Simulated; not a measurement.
What PBE and CCSD(T) cost for W4

W4 has 4 atoms, and is taken here as neutral and with spin multiplicity 1. A run at the CCSD(T)/def2-TZVP level (160 basis functions) took 2.7 min, on 4 threads of an Arm Neoverse V2, building on an earlier run. Every run below took under five minutes.

Neighbour distances: W–W 2.27 to 3.05 Å. Single points, computed with an electronic-structure code. Settings: def2-TZVP (160 functions); no search from other starts; core potential; started from an earlier run. Hardware for each run: 4 threads of an Arm Neoverse V2.

Method      Energy (hartree)  Correlation energy (hartree)  HOMO–LUMO gap (eV)  Wall time  Notes
LDA         −267.85463        –                             1.03                1.1 s
PBE-D4      −268.42520        –                             1.09                2.4 s
B97M-V      −268.14018        –                             1.06                12 s
r²SCAN-D4   −268.33686        –                             1.40                6.0 s      also forces
PBE0-D4     −268.13838        –                             2.46                3.1 s
r²SCAN0-D4  −268.04852        –                             2.68                6.0 s
ωB97X-V     −267.91406        –                             5.83                11 s
PBE-QIDH    −267.74795        –                             –                   7.5 s      no frozen orbitals
RPA@PBE     −267.27794        −2.25086                      –                   6.0 s      no frozen orbitals
CCSD(T)     −266.86334        −1.76157                      –                   2.7 min    no frozen orbitals

No ratio to PBE-D4 is drawn for the higher levels, because of different settings or a start from an earlier run.

The CCSD(T) run was launched with:
    dft run in.yaml --threads 4 --pin off --events-out ev --progress --plain --max-ram 3916MiB

Times are wall-clock times, each measured once on a host shared with other jobs, which makes it rough. The times of the program are those of a development build of December 2026. The results hold for the settings shown, and need not be converged.
